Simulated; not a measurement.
# What HF and r²SCAN cost for C5H8BN

C5H8BN (SMILES CC1=C(N)C=CB1) has 15 atoms, and is taken here as neutral and with spin multiplicity 1. A run at the r²SCAN-D4/def2-SVP level (138 basis functions) finished in 1.5 s, on 2 threads of an Intel Xeon 6975P-C (Granite Rapids). Every run below took under ten seconds.

Neighbour distances include: C–N 1.35 Å, C–C 1.33 to 1.50 Å, B–C 1.52 to 1.60 Å, N–H 1.00 Å. Single points, computed with an electronic-structure code. Each run used 2 threads of an Intel Xeon 6975P-C (Granite Rapids).
- r²SCAN-D4 (def2-SVP, 138 functions; no search from other starts): 1.5 s; energy −274.53590 hartree, HOMO–LUMO gap 1.74 eV
- HF (STO-3G, 43 functions): 0.18 s; energy −269.72679 hartree

No cost ratio is given, since the runs differ in settings.

The r²SCAN-D4/def2-SVP run was launched with `dft run input.yaml --threads 2 --pin off --max-ram 5220MiB --events-out events.jsonl --progress --plain --runs-dir runs`.

Each time is the wall time of a single run on a host shared with other jobs, which makes it rough. The times of the program are those of a development build of December 2026. Unless noted, its times include a search for a lower state from other starts. Results belong to these settings; their convergence is not shown here.
